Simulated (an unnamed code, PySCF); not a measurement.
# What PBE cost for C2H11BN2

C2H11BN2 (SMILES C[NH+](C)[BH2-]N) has 16 atoms, and is taken here as neutral and with spin multiplicity 1.

Neighbour distances include: C–N 1.46 Å, B–N 1.49 to 1.69 Å, N–H 1.01 to 1.02 Å, C–H 1.10 Å. NMR calculations, computed with PySCF 2.14.0 (with in-house routines). Settings: pcSseg-1 (140 functions); density fitting.

| Method | Mean C shielding (ppm) | Mean H shielding (ppm) | HOMO–LUMO gap (eV) | Wall time | Hardware |
| --- | --- | --- | --- | --- | --- |
| LDA | 142.4 | 28.84 | 4.85 | 16 s | 1 thread, Arm Neoverse V1 |
| PBE | 142.1 | 29.26 | 4.86 | 20 s | 1 thread, Arm Neoverse V1 |
| B3LYP | 141.2 | 29.48 | 6.54 | 12 s | 1 thread, Arm Neoverse V1 |
| PBE0 | 147.0 | 29.37 | 7.13 | 10 s | 1 thread, Arm Neoverse V2 |

On like hardware and at like settings, B3LYP took about 0.59 times as long as PBE. A ratio under one can come from fewer iterations or a quieter host. No ratio to PBE is drawn for PBE0, since the runs differ in hardware.

Neighbour distances include: C–N 1.46 Å, B–N 1.49 to 1.69 Å, N–H 1.01 to 1.02 Å, C–H 1.10 Å. Single points, computed with the unnamed code. Each run used 2 threads of an Intel Xeon at 2.7 GHz.

| Method | Basis | Energy (hartree) | Correlation energy (hartree) | Notes |
| --- | --- | --- | --- | --- |
| MP2 | def2-TZVPP (309 functions) | −216.75091 | −0.92720 | 5 frozen orbitals |
| CCSD(T) | def2-SVP (125 functions) | −216.42326 | −0.84146 | 5 frozen orbitals |

Another geometry was used too. Neighbour distances include: C–N 1.45 Å, B–N 1.42 to 1.93 Å, N–H 1.00 to 1.02 Å, C–H 1.09 to 1.10 Å. Single point, run with the unnamed code. Settings: def2-SVP (125 functions); no search from other starts. r²SCAN-D4 result: energy −216.90786 hartree.

The CCSD(T)/def2-SVP run was launched with `dft run input.yaml --threads 2 --pin off --max-ram 4350MiB --events-out events.jsonl --progress --plain --runs-dir runs`.

Times are wall-clock times, each measured once on a shared host, where other jobs can slow it. The results hold for the settings shown, and need not be converged.
